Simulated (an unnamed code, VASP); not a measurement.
# NiS: results and run times by method

The system is a crystal of composition NiS. A run at the r²SCAN+SOC level (2 atoms, 7×7×4 k mesh) took 28 min in VASP, with 1 MPI rank on an Intel Xeon.

Starting cell: 2 atoms, space group P4/mmm, edges of 3.183, 3.183 and 3.569 Å, angles of 90°, 18.09 Å³ per atom. Relaxation of cell and atoms, run with the unnamed code. Further output: populations. Settings: plane waves to 420 eV with PAW; a 4×4×4 k mesh; spin-polarised; PBE. Result: relaxed volume 12.45 Å³/atom, no gap.

Another cell: 2 atoms, space group P4/mmm, edges of 3.337, 3.337 and 5.784 Å, angles of 90°, 32.20 Å³ per atom. Single point with forces, stress, populations and fields on a grid, run with VASP 6.6.1. Settings: plane waves to 660 eV with PAW (Ni, S); a 7×7×4 k mesh; noncollinear spin. r²SCAN+SOC took 28 min with 1 MPI rank on an Intel Xeon. Result: pressure −12.2 GPa.

The time of r²SCAN+SOC includes a first step with PBE, which took 4.5 min.

Each step of the r²SCAN+SOC run was launched with `mpirun -np 1 vasp_ncl > vasp.out`.

Times are wall-clock times, each measured once on a shared host, where other jobs can slow it. The unnamed code was a development build of December 2026. The 4×4×4 mesh is coarse, and a denser one would cost more. Some runs may not have reached the lowest state. Results belong to these settings; their convergence is not shown here.
